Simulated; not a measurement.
# BSiH5S: results and run times by method

BSiH5S has 8 atoms, and is taken here as neutral and with spin multiplicity 1. A run at the CCSD(T)/def2-TZVPP level (185 basis functions) needed 36 s, on 2 threads of an Arm Neoverse V1. Every run below took under a minute.

Neighbour distances: Si–S 2.15 Å, B–Si 1.94 Å, S–H 1.37 to 1.40 Å, B–H 1.20 to 1.21 Å. Single points, run with an electronic-structure code. Settings: def2-TZVPP (185 functions). Each one ran with 2 threads of an Arm Neoverse V1.

| Method | Energy (hartree) | Correlation energy (hartree) | HOMO–LUMO gap (eV) | Wall time | Notes |
| --- | --- | --- | --- | --- | --- |
| PBE-D4 | −715.02908 | – | – | 2.2 s |  |
| r²SCAN-D4 | −715.31034 | – | – | 4.7 s |  |
| B3LYP-D4 | −715.43750 | – | – | 3.2 s |  |
| PBE0-D4 | −715.08529 | – | 4.32 | 2.8 s |  |
| ωB97M-V | −715.29681 | – | – | 10 s |  |
| CCSD(T) | −714.37661 | −0.52524 | – | 36 s | 11 frozen orbitals |

On like hardware and at like settings, r²SCAN-D4 took about 2.1 times as long as PBE-D4, ωB97M-V about 4.5 times and CCSD(T) about 16 times.

The CCSD(T) run was launched with `dft run in.yaml --threads 2 --pin off --events-out ev --progress --plain --max-ram 4352MiB`.

Each time is the wall time of a single run on a host shared with other jobs, which makes it rough. The times of the program are those of a development build of December 2026. Unless noted, its times include a search for a lower state from other starts. Results belong to these settings; their convergence is not shown here.
